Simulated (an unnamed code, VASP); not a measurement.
# Mg2Si22O48 at 2 levels of theory: results, times and hardware

The system is a supercell of composition Mg2Si22O48. A run at the HSE06 level (72 atoms, 1×1×1 shifted k mesh) took 23 s in the unnamed code, on one NVIDIA GB200 GPU and 8 threads of an Arm Neoverse V2.

Cell: 72 atoms, edges of 8.389, 8.389 and 8.036 Å, angles of 90°, 7.85 Å³ per atom. Single point with forces, populations and analysis of states, computed with the unnamed code. Settings: plane waves to 420 eV with PAW; a 1×1×1 shifted k mesh; spin-polarised; symmetry off. HSE06 took 23 s on one NVIDIA GB200 GPU and 8 threads of an Arm Neoverse V2. Result: gap 0.42 eV, largest force 0.275 eV/Å, net moment 2.00 μB.

At one k point in this cell, the results of HSE06 may be off.

The cell is the same as above. Single point with forces, stress and populations, computed with VASP 6.6.1. Settings: plane waves to 520 eV with PAW (Mg, O, Si); a 1×1×1 shifted k mesh; spin-polarised; symmetry off; PBEsol. Result: pressure 8.4 GPa, largest force 0.081 eV/Å, net moment 0.01 μB.

The HSE06 run was launched with `dft run in.yaml --threads 8 --pin off --max-ram 118750MiB --runs-dir r --events-out ev --progress --plain --backend cuda --devices 0, --max-vram 170GiB`.

Each time is the wall time of a single run on a host shared with other jobs, which makes it rough. Other jobs may have used the GPU too. The times of the unnamed code are those of a development build of December 2026. With spin, its times can include a search for a lower state. Gaps lie between the cell's highest filled and lowest empty level on the k mesh. The 1×1×1 mesh is coarse, and a denser one would cost more. Results belong to these settings; their convergence is not shown here.
